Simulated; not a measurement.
# SiNH3Cl at 2 levels of theory: results, times and hardware

SiNH3Cl (SMILES Cl.[NH+]#[SiH]) has 6 atoms, and is taken here with a charge of +1 and with spin multiplicity 1. A run at the r²SCAN-D4/def2-SVP level (65 basis functions) finished in 0.44 s, on 2 threads of an Intel Xeon 6975P-C (Granite Rapids). Every run below took under ten seconds.

Neighbour distances: Si–N 1.58 Å, Cl–H 1.28 Å, Si–H 1.44 Å, N–H 1.07 Å. No bond of normal length joins HCl and SiNH2, which come within 1.94 Å. Single points, run with an electronic-structure code. Hardware for each run: 2 threads of an Intel Xeon 6975P-C (Granite Rapids).

| Method | Basis | Energy (hartree) | HOMO–LUMO gap (eV) | Wall time | Notes |
| --- | --- | --- | --- | --- | --- |
| r²SCAN-D4 | def2-SVP (65 functions) | −805.49965 | 3.48 | 0.44 s | no search from other starts |
| HF | STO-3G (26 functions) | −795.31093 | – | 0.06 s |  |

No ratio is drawn from the two times, since the runs differ in settings.

The r²SCAN-D4/def2-SVP run was launched with `dft run input.yaml --threads 2 --pin off --max-ram 4350MiB --events-out events.jsonl --progress --plain --runs-dir runs`.

Times are wall-clock times, each measured once on a shared host, where other jobs can slow it. The times of the program are those of a development build of December 2026. Unless noted, its times include a search for a lower state from other starts. Results belong to these settings; their convergence is not shown here.
